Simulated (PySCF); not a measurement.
# How long does B3LYP take for GaHCl3?

GaHCl3 (SMILES [Cl][Ga]([Cl])[ClH+]) has 5 atoms, and is taken here with a charge of +1 and with spin multiplicity 1. A run at the B3LYP-D3(BJ)/def2-TZVP level (165 basis functions) needed 8.8 s in PySCF, on 1 thread of an Arm Neoverse N1.

Neighbour distances: Ga–Cl 2.06 to 2.43 Å, Cl–H 1.30 Å. Single points, computed with PySCF 2.14.0 (with in-house routines). Settings: def2-TZVP (165 functions); density fitting. Each run used 1 thread of an Arm Neoverse N1.

| Method | Energy (hartree) | HOMO–LUMO gap (eV) | Wall time |
| --- | --- | --- | --- |
| BLYP-D3(BJ) | −3305.99137 | 4.49 | 16 s |
| PBE-D3(BJ) | −3305.06854 | 4.62 | 16 s |
| r²SCAN-D3(BJ) | −3305.81900 | 5.21 | 24 s |
| HF | −3302.21776 | 14.04 | 3.8 s |
| B3LYP-D3(BJ) | −3306.01731 | 6.37 | 8.8 s |
| HSE06 | −3305.26311 | 6.16 | 20 s |
| PBE0-D3(BJ) | −3305.21683 | 6.99 | 8.4 s |

On like hardware and at like settings, PBE0-D3(BJ) took about 0.52 times as long as PBE-D3(BJ). A ratio under one can come from fewer iterations or a quieter host. No ratio to PBE-D3(BJ) is drawn for r²SCAN-D3(BJ), since the runs differ in settings.

Each time is the wall time of a single run on a host shared with other jobs, which makes it rough. The results hold for the settings shown, and need not be converged.
